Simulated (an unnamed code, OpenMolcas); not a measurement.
# How long does CCSD(T) take for C2H3Ge?

C2H3Ge (SMILES [C]#[C][GeH3]) has 6 atoms, and is taken here as neutral and with spin multiplicity 2. A run at the CCSD(T)/def2-SVPD level (102 basis functions) needed 2.8 min in the unnamed code, on 1 thread of an Arm Neoverse V1.

Neighbour distances: Ge–C 1.90 Å, C–C 1.21 Å, Ge–H 1.53 Å. Single points, computed with the unnamed code. Settings: def2-SVPD (102 functions); unrestricted. Each run used 1 thread of an Arm Neoverse V1.

| Method | Energy (hartree) | Correlation energy (hartree) | Wall time | Notes |
| --- | --- | --- | --- | --- |
| PBE | −2154.08070 | – | 14 s |  |
| SVWN5 | −2150.61007 | – | 7.8 s |  |
| r²SCAN | −2154.45216 | – | 31 s |  |
| HF | −2152.37296 | – | 18 s |  |
| B3LYP | −2154.55288 | – | 22 s |  |
| PBE0 | −2154.14296 | – | 20 s |  |
| ωB97M-V | −2154.34871 | – | 1.9 min |  |
| B2PLYP | −2154.04745 | – | 20 s | 11 frozen orbitals |
| MP2 | −2152.81141 | −0.43845 | 45 s | 11 frozen orbitals |
| RPA@PBE | −2153.07325 | −0.75032 | 34 s | 11 frozen orbitals |
| CCSD(T) | −2152.87348 | −0.50052 | 2.8 min | 11 frozen orbitals |

No ratio to PBE is drawn for the higher levels, because of different settings or searches for a lower state. ⟨S²⟩ of the unrestricted determinant reaches 1.15, against 0.75 for a pure spin state. MP2 gives 88 % of the correlation energy of CCSD(T).

The geometry is the same as above. Single points, computed with OpenMolcas 26.06. Settings: def2-SVPD (102 functions); unrestricted. Each one ran with 1 thread of an Intel Xeon 6975P-C (Granite Rapids).

| Method | Energy (hartree) | Dipole (D) | Notes |
| --- | --- | --- | --- |
| PBE | −2154.08070 | 1.19 | also forces |
| r²SCAN | −2154.45203 | 1.08 |  |
| HF | −2152.37296 | 0.77 | also forces |
| PBE0 | −2154.14296 | 1.08 | also forces |

At the same numerical settings on the same kind of machine, PBE0 took about as long as PBE. No ratio to PBE is drawn for r²SCAN, since the runs differ in settings. ⟨S²⟩ of the unrestricted determinant reaches 1.15, against 0.75 for a pure spin state.

The CCSD(T) run was launched with `dft run run.yaml --threads 1 --pin off --max-ram 3480MiB --events-out events.jsonl --progress --plain --runs-dir runs`.

Each time is the wall time of a single run on a host shared with other jobs, which makes it rough. The unnamed code was a development build of December 2026, and later builds may differ in speed. Unless noted, its times include a search for a lower state from other starts. The results hold for the settings shown, and need not be converged.
